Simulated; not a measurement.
How long does HSE06 take for Ga3As2N?

The system is a crystal of composition Ga3As2N. A run at the HSE06 level (6 atoms, 6×6×6 k mesh) took 3.8 min, on one NVIDIA H100 GPU and 2 threads of an AMD EPYC 7R13 (Zen 3). Every run below took under five minutes.

Cell: 6 atoms, space group Imm2, edges of 6.481 Å, angles of 146.5°, 59.4° and 132.5°, 18.30 Å³ per atom. Single points with forces and stress, run with an electronic-structure code. Settings: no spin polarisation.

Method  Basis        k mesh  Gap (eV)  Pressure (GPa)  Largest force (eV/Å)  Wall time  Hardware                                            Notes
PBE     PAW, 420 eV  6×6×6   none      3.5             0.124                 6.4 s      4 threads, Arm Neoverse V1
r²SCAN  PAW, 500 eV  8×8×8   none      0.0             0.005                 40 s       2 threads, AMD EPYC 7R13 (Zen 3)                    also bands on a path
HSE06   PAW, 420 eV  6×6×6   0.08      0.3             0.080                 3.8 min    1 × NVIDIA H100 + 2 threads, AMD EPYC 7R13 (Zen 3)  also bands on a path

No ratio to PBE is drawn for r²SCAN or HSE06, since the runs differ in hardware and settings.

Starting cell: 6 atoms, space group Imm2, edges of 6.565 Å, angles of 146.5°, 59.4° and 132.5°, 19.03 Å³ per atom. Relaxation of cell and atoms, run with an electronic-structure code. Settings: plane waves to 500 eV with PAW; an 8×8×8 k mesh; no spin polarisation. r²SCAN took 2.3 min on 2 threads of an AMD EPYC 7R13 (Zen 3). Result: relaxed volume 18.30 Å³/atom, no gap.

The r²SCAN (relaxation) run was launched with:
    dft run input.yaml --threads 2 --pin off --max-ram 20275MiB --backend cpu --events-out ev --progress --plain --runs-dir out

Each time is the wall time of a single run on a shared host, where other jobs can slow it. Other jobs may have used the GPU too. The times of the program are those of a development build of December 2026. Gaps are read on the k mesh, which can miss the band edges. The results hold for the settings shown, and need not be converged.
